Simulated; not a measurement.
How long does CCSD(T) take for C4H9PSi?

C4H9PSi (SMILES P[SiH]1CC=CC1) has 15 atoms, and is taken here as neutral and with spin multiplicity 1. A run at the CCSD(T)/def2-SVP level (137 basis functions) finished in 24 s, on 4 threads of an Arm Neoverse N1. Every run below took under a minute.

Neighbour distances include: Si–P 2.28 Å, Si–C 1.92 Å, C–C 1.35 to 1.51 Å, P–H 1.44 Å. Single points, computed with an electronic-structure code. Each run used 4 threads of an Arm Neoverse N1.

Method   Basis                       Energy (hartree)  Correlation energy (hartree)  Wall time  Notes
MP2      def2-TZVPP (334 functions)  −787.38946        −0.93848                      13 s       14 frozen orbitals
CCSD(T)  def2-SVP (137 functions)    −786.92845        −0.86741                      24 s       14 frozen orbitals

No ratio is drawn from the two times, since the runs differ in settings.

Another geometry was used too. Neighbour distances include: Si–P 2.25 Å, Si–C 1.91 Å, C–C 1.32 to 1.50 Å, P–H 1.38 Å. Single point, run with an electronic-structure code. Settings: def2-SVP (137 functions); no search from other starts. r²SCAN-D4 took 3.0 s on 4 threads of an Arm Neoverse N1. Result: energy −788.21643 hartree.

The CCSD(T)/def2-SVP run was launched with:
    dft run input.yaml --threads 4 --pin off --max-ram 7830MiB --events-out events.jsonl --progress --plain --runs-dir runs

Times are wall-clock times, each measured once on a shared host, where other jobs can slow it. The program was a development build of December 2026, and later builds may differ in speed. Unless noted, its times include a search for a lower state from other starts. Results belong to these settings; their convergence is not shown here.
